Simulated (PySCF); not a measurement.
# Timings for C4H7F3Si: CAM-B3LYP and PBE0

C4H7F3Si (SMILES FC1CC(C(F)F)[SiH2]1) has 15 atoms, and is taken here as neutral and with spin multiplicity 1. An NMR calculation at the PBE0/pcSseg-1 level (178 basis functions) took 41 s in PySCF, on 1 thread of an Arm Neoverse N1. Every run below took under five minutes.

Neighbour distances include: Si–C 1.91 to 1.92 Å, C–F 1.35 to 1.39 Å, C–C 1.50 to 1.55 Å, Si–H 1.49 Å. TDDFT calculation with polarisability, computed with PySCF 2.14.0 (with in-house routines). Settings: def2-SVPD (229 functions); density fitting; continuum solvent, benzene. CAM-B3LYP (6 singlets) took 88 s on 1 thread of an Arm Neoverse N1. Result: lowest singlet excitation 7.04 eV, HOMO–LUMO gap 10.45 eV.

The geometry is the same as above. NMR calculation, computed with PySCF 2.14.0 (with in-house routines). Settings: pcSseg-1 (178 functions); density fitting; continuum solvent, cyclohexane. PBE0 took 41 s on 1 thread of an Arm Neoverse N1. Result: mean C shielding 113.1 ppm, mean H shielding 27.15 ppm, HOMO–LUMO gap 8.23 eV.

Times are wall-clock times, each measured once on a shared host, where other jobs can slow it. Results belong to these settings; their convergence is not shown here.
